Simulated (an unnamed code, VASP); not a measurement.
# Timings for AlH3: PBE, PBE0 and more

The system is a periodic cell of composition AlH3. A run at the PBE0 level (24 atoms, 4×2×2 k mesh) needed 11 min in VASP, with 1 MPI rank on an AMD EPYC (Zen 5).

Starting cell: 24 atoms, space group Pnnm, edges of 5.381, 7.356 and 5.775 Å, angles of 90°, 9.52 Å³ per atom. Relaxations of the atoms, computed with the unnamed code. Further output: populations and field gradients. Settings: a 5×4×5 k mesh; no spin polarisation. Each run used 4 threads of an Arm Neoverse N1.
- PBE (plane waves to 420 eV with PAW): gap 3.33 eV
- r²SCAN (plane waves to 500 eV with PAW; also fields on a grid): gap 3.94 eV

Another cell: 24 atoms, space group Pnnm, edges of 5.383, 7.340 and 5.752 Å, angles of 90°, 9.47 Å³ per atom. Single points with forces and stress, computed with VASP 6.6.1. Settings: no spin polarisation. Each run used 1 MPI rank on an AMD EPYC (Zen 5).
- r²SCAN (plane waves to 550 eV with PAW (Al, H); 4×4×4 mesh; also fields on a grid): 9.7 min; gap 3.88 eV, pressure −0.3 GPa, largest force 0.011 eV/Å
- PBE0 (plane waves to 400 eV with PAW (Al, H); 4×2×2 mesh; PRECFOCK = Fast): 11 min; gap 5.10 eV, pressure −0.3 GPa, largest force 0.077 eV/Å

No cost ratio is given, since the runs differ in settings. The times of r²SCAN and PBE0 include a first step with PBE, which took 2.7 min and 46 s.

Each step of the PBE0 run was launched with `mpirun -np 1 vasp_std > vasp.out`.

Each time is the wall time of a single run on a shared host, where other jobs can slow it. The unnamed code was a development build of December 2026. Gaps are read on the k mesh, which can miss the band edges. Results belong to these settings; their convergence is not shown here.
